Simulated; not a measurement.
# NaPF: results and run times by method

NaPF has 3 atoms, and is taken here as neutral and with spin multiplicity 4, which need not be its ground state. A run at the MP2/def2-TZVPD level took 25 s, on 1 thread of an Arm Neoverse V1. Every run below took under a minute.

No bond of normal length joins P, F and Na, which come within 3.74 Å. Single point with forces, computed with an electronic-structure code. Settings: def2-TZVPD; unrestricted. BHLYP-D4 took 8.5 s on 1 thread of an Arm Neoverse V1. Result: energy −603.34174 hartree, dipole 17.01 D.

Another geometry was used too. No bond of normal length joins P, F and Na, which come within 3.35 Å. Single point with forces, run with an electronic-structure code. Settings: def2-TZVPD; unrestricted. MP2 took 25 s on 1 thread of an Arm Neoverse V1. Result: energy −602.51072 hartree, correlation energy −0.53062 hartree.

The MP2 run was launched with `dft run input.yaml --threads 1 --pin off --max-ram 2560MiB --backend cpu --events-out ev --progress --plain --runs-dir out`.

Each time is the wall time of a single run on a shared host, where other jobs can slow it. The times of the program are those of a development build of December 2026. Unless noted, its times include a search for a lower state from other starts. The results hold for the settings shown, and need not be converged.
